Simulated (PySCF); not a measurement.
# What BP86 and HSE06 cost for C2H2AgO

C2H2AgO has 6 atoms, and is taken here with a charge of +1 and with spin multiplicity 1. A run at the HSE06/def2-TZVP level (145 basis functions) took 9.6 s in PySCF, on 1 thread of an Arm Neoverse V2. Every run below took under a minute.

Neighbour distances include: Ag–O 2.28 Å, C–O 1.32 Å, C–C 1.20 Å, O–H 0.97 Å. Single points, run with PySCF 2.14.0 (with in-house routines). Settings: def2-TZVP (145 functions); density fitting; core potential. Each one ran with 1 thread of an Arm Neoverse V2.

| Method | Energy (hartree) | HOMO–LUMO gap (eV) | Wall time |
| --- | --- | --- | --- |
| BP86-D3(BJ) | −299.43030 | 0.92 | 8.4 s |
| OPBE | −299.54594 | 1.26 | 8.6 s |
| r²SCAN-D3(BJ) | −299.28258 | 1.45 | 12 s |
| HSE06 | −299.15490 | 2.43 | 9.6 s |
| PBE0-D3(BJ) | −299.14732 | 3.24 | 3.5 s |

On like hardware and at like settings, PBE0-D3(BJ) took about 0.41 times as long as BP86-D3(BJ). A ratio under one can come from fewer iterations or a quieter host. No ratio to BP86-D3(BJ) is drawn for r²SCAN-D3(BJ), since the runs differ in settings.

Each time is the wall time of a single run on a host shared with other jobs, which makes it rough. Results belong to these settings; their convergence is not shown here.
